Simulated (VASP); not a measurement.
What PBE and r²SCAN cost for GeSb

The system is a crystal of composition GeSb. A run at the r²SCAN level (2 atoms, 6×6×6 k mesh) needed 76 s in VASP, with 1 MPI rank on an Intel Xeon Platinum 8488C (Sapphire Rapids). Every run below took under five minutes.

Cell: 2 atoms, space group F-43m, edges of 4.547 Å, angles of 60°, 33.24 Å³ per atom. Single points, computed with VASP 6.6.1. Settings: no spin polarisation. Each run used 1 MPI rank on an Intel Xeon Platinum 8488C (Sapphire Rapids).

Method  Basis                   k mesh  Gap (eV)  Pressure (GPa)  Wall time
PBE     PAW (Ge_d, Sb), 500 eV  5×5×5   none      −0.1            7.5 s
r²SCAN  PAW (Ge_d, Sb), 520 eV  6×6×6   none      −0.9            76 s

No cost ratio is given, since the runs differ in settings. The time of r²SCAN includes a first step with PBE, which took 18 s. A busy host probably lengthened the run of r²SCAN.

Each step of the r²SCAN run was launched with:
    mpirun -np 1 vasp_std > vasp.out

Times are wall-clock times, each measured once on a host shared with other jobs, which makes it rough. The results hold for the settings shown, and need not be converged.
